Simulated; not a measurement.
# Timings for C5H4F3NO: r²SCAN, CCSD(T) and more

C5H4F3NO (SMILES N#CC1COC1C(F)(F)F) has 14 atoms, and is taken here as neutral and with spin multiplicity 1. A run at the CCSD(T)/def2-SVP level (160 basis functions) needed 4.3 min, on 2 threads of an Intel Xeon at 2.5 GHz (Skylake/Cascade Lake).

Neighbour distances include: C–F 1.34 to 1.35 Å, C–O 1.43 to 1.44 Å, C–N 1.17 Å, C–C 1.45 to 1.56 Å. Single points, computed with an electronic-structure code. Hardware for each run: 2 threads of an Intel Xeon at 2.5 GHz (Skylake/Cascade Lake).
- MP2 (def2-TZVPP, 366 functions; 10 frozen orbitals): 76 s; energy −621.46474 hartree, correlation energy −1.95531 hartree
- CCSD(T) (def2-SVP, 160 functions; 10 frozen orbitals): 4.3 min; energy −620.39437 hartree, correlation energy −1.62938 hartree

No ratio is drawn from the two times, since the runs differ in settings.

Another geometry was used too. Neighbour distances include: C–F 1.33 to 1.34 Å, C–O 1.42 to 1.43 Å, C–N 1.14 Å, C–C 1.44 to 1.54 Å. Single point, computed with an electronic-structure code. Settings: def2-SVP (160 functions); no search from other starts. r²SCAN-D4 took 8.4 s on 2 threads of an Intel Xeon at 2.5 GHz (Skylake/Cascade Lake). Result: energy −621.61994 hartree, HOMO–LUMO gap 6.53 eV.

The CCSD(T)/def2-SVP run was launched with `dft run input.yaml --threads 2 --pin off --max-ram 5220MiB --events-out events.jsonl --progress --plain --runs-dir runs`.

Each time is the wall time of a single run on a shared host, where other jobs can slow it. The program was a development build of December 2026, and later builds may differ in speed. Unless noted, its times include a search for a lower state from other starts. Results belong to these settings; their convergence is not shown here.
